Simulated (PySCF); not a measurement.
# Timings for C6H9NO: OLYP and PBE0

C6H9NO (SMILES CC=C=CC(=O)NC) has 17 atoms, and is taken here as neutral and with spin multiplicity 1. An NMR calculation at the PBE0/6-31++G** level (198 basis functions) finished in 25 s in PySCF, on 1 thread of an Arm Neoverse V1. Every run below took under a minute.

Neighbour distances include: C–O 1.21 Å, C–N 1.35 to 1.44 Å, C–C 1.30 to 1.50 Å, N–H 1.01 Å. NMR calculations, run with PySCF 2.14.0 (with in-house routines). Settings: density fitting. Each run used 1 thread of an Arm Neoverse V1.

| Method | Basis | Mean C shielding (ppm) | Mean H shielding (ppm) | HOMO–LUMO gap (eV) | Wall time | Notes |
| --- | --- | --- | --- | --- | --- | --- |
| OLYP | MINI (49 functions) | 140.5 | 27.22 | 3.29 | 17 s | also field gradients, a triplet excitation and fields on a grid |
| PBE0 | 6-31++G** (198 functions) | 102.1 | 28.27 | 6.30 | 25 s |  |

No ratio is drawn from the two times, since the runs differ in settings.

Each time is the wall time of a single run on a shared host, where other jobs can slow it. The results hold for the settings shown, and need not be converged.
